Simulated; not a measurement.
# How long does CCSD(T) take for LiB?

LiB has 2 atoms, and is taken here as neutral and with spin multiplicity 1. A run at the CCSD(T)/def2-QZVPP level (92 basis functions) finished in 1.8 s, on 1 thread of an Arm Neoverse V2. Every run below took under a minute.

Neighbour distances: Li–B 2.41 Å. Single points, computed with an electronic-structure code. Settings: def2-QZVPP (92 functions). Each one ran with 1 thread of an Arm Neoverse V2.

| Method | Energy (hartree) | Correlation energy (hartree) | Wall time | Notes |
| --- | --- | --- | --- | --- |
| BLYP | −32.18170 | – | 14 s | unrestricted |
| PBE | −32.12220 | – | 12 s | unrestricted |
| B97M-V | −32.22000 | – | 38 s | unrestricted |
| r²SCAN | −32.16494 | – | 25 s | unrestricted |
| HF | −31.98296 | – | 1.7 s | unrestricted |
| B3LYP | −32.20118 | – | 9.5 s | unrestricted |
| PBE0 | −32.13036 | – | 6.5 s | unrestricted |
| ωB97M-V | −32.16253 | – | 13 s | unrestricted |
| B2PLYP | −32.14570 | – | 9.0 s | 2 frozen orbitals; unrestricted |
| CCSD(T) | −32.06786 | −0.10964 | 1.8 s | 2 frozen orbitals |

No ratio to PBE is drawn for the higher levels, because of different settings or searches for a lower state. ⟨S²⟩ of the unrestricted determinant reaches 0.97, against 0.00 for a pure spin state.

The CCSD(T) run was launched with `dft run in.yaml --threads 1 --pin off --events-out ev --progress --plain --max-ram 2393MiB`.

Times are wall-clock times, each measured once on a host shared with other jobs, which makes it rough. The times of the program are those of a development build of December 2026. Unless noted, its times include a search for a lower state from other starts. The results hold for the settings shown, and need not be converged.
